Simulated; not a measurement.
# How long does CCSD(T) take for C2H7AlBClO?

C2H7AlBClO has 13 atoms, and is taken here as neutral and with spin multiplicity 1. A run at the CCSD(T)/def2-TZVPP level (306 basis functions) took 4.3 s, on one NVIDIA H100 GPU and 2 threads of an AMD EPYC 7R13 (Zen 3). Every run below took under ten seconds.

Neighbour distances include: Al–Cl 2.55 Å, B–Cl 1.87 Å, Al–O 1.80 Å, Al–C 1.94 Å. Single points, run with an electronic-structure code. Each run used one NVIDIA H100 GPU and 2 threads of an AMD EPYC 7R13 (Zen 3).

| Method | Basis | Energy (hartree) | Correlation energy (hartree) | HOMO–LUMO gap (eV) | Dipole (D) | Wall time | Notes |
| --- | --- | --- | --- | --- | --- | --- | --- |
| PBE-D4 | def2-TZVPP (306 functions) | −882.83715 | – | 5.05 | 0.40 | 3.0 s | also forces |
| r²SCAN-D4 | def2-TZVPP (306 functions) | −883.23873 | – | 5.64 | 0.33 | 2.6 s | also forces |
| PBE0-D4 | def2-TZVPP (306 functions) | −882.91926 | – | 7.29 | – | 2.1 s |  |
| ωB97M-V | def2-TZVPP (306 functions) | −883.27600 | – | 11.46 | 0.34 | 3.3 s | also forces |
| ωB97X-V | def2-TZVPP (306 functions) | −883.23312 | – | 11.86 | – | 3.5 s |  |
| B2PLYP | def2-TZVPP (306 functions) | −882.99812 | – | – | – | 2.8 s | 14 frozen orbitals |
| MP2 | def2-QZVPP (578 functions) | −882.10435 | −1.03325 | – | – | 3.3 s | 14 frozen orbitals |
| CCSD(T) | def2-TZVPP (306 functions) | −882.09715 | −1.05491 | – | – | 4.3 s | 14 frozen orbitals |

No ratio to PBE-D4/def2-TZVPP is drawn for the higher levels, because of different settings or a GPU on a shared host.

The CCSD(T)/def2-TZVPP run was launched with `dft run in.yaml --threads 2 --pin off --events-out ev --progress --plain --max-ram 20480MiB --backend cuda --devices 0, --max-vram 18GiB`.

Each time is the wall time of a single run on a host shared with other jobs, which makes it rough. Other jobs may have used the GPU too. The program was a development build of December 2026, and later builds may differ in speed. Unless noted, its times include a search for a lower state from other starts. Results belong to these settings; their convergence is not shown here.
